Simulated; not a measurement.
SrCuTeF: results and run times by method

The system is a crystal of composition SrCuTeF. A run at the HSE06 level (8 atoms, 4×4×2 k mesh) took 95 s, on 4 threads of an Arm Neoverse V1. Every run below took under five minutes.

Cell: 8 atoms, space group P4/nmm, edges of 4.240, 4.240 and 9.203 Å, angles of 90°, 20.68 Å³ per atom. Single points with forces, stress and bands on a path, computed with an electronic-structure code. Settings: no spin polarisation. Each one ran with 4 threads of an Arm Neoverse V1.

Method  Basis        k mesh  Gap (eV)  Pressure (GPa)  Largest force (eV/Å)  Wall time  Notes
PBE     PAW, 420 eV  6×6×4   1.53      1.5             0.150                 13 s
r²SCAN  PAW, 500 eV  6×6×4   1.84      0.0             0.000                 15 s       also fields on a grid
HSE06   PAW, 420 eV  4×4×2   2.56      1.0             0.172                 95 s
PBE0    PAW, 420 eV  4×4×2   3.25      0.9             0.177                 98 s

No ratio to PBE is drawn for r²SCAN, HSE06 or PBE0, since the runs differ in settings.

Starting cell: 8 atoms, space group P4/nmm, edges of 4.269, 4.269 and 9.292 Å, angles of 90°, 21.17 Å³ per atom. Relaxation of cell and atoms, run with an electronic-structure code. Settings: plane waves to 500 eV with PAW; a 6×6×4 k mesh; no spin polarisation. r²SCAN took 67 s on 4 threads of an Arm Neoverse V1. Result: relaxed volume 20.68 Å³/atom, gap 1.84 eV.

The HSE06 run was launched with:
    dft run input.yaml --threads 4 --pin off --max-ram 5529MiB --backend cpu --events-out ev --progress --plain --runs-dir out

Each time is the wall time of a single run on a host shared with other jobs, which makes it rough. The program was a development build of December 2026, and later builds may differ in speed. Gaps are read on the k mesh, which can miss the band edges. The results hold for the settings shown, and need not be converged.
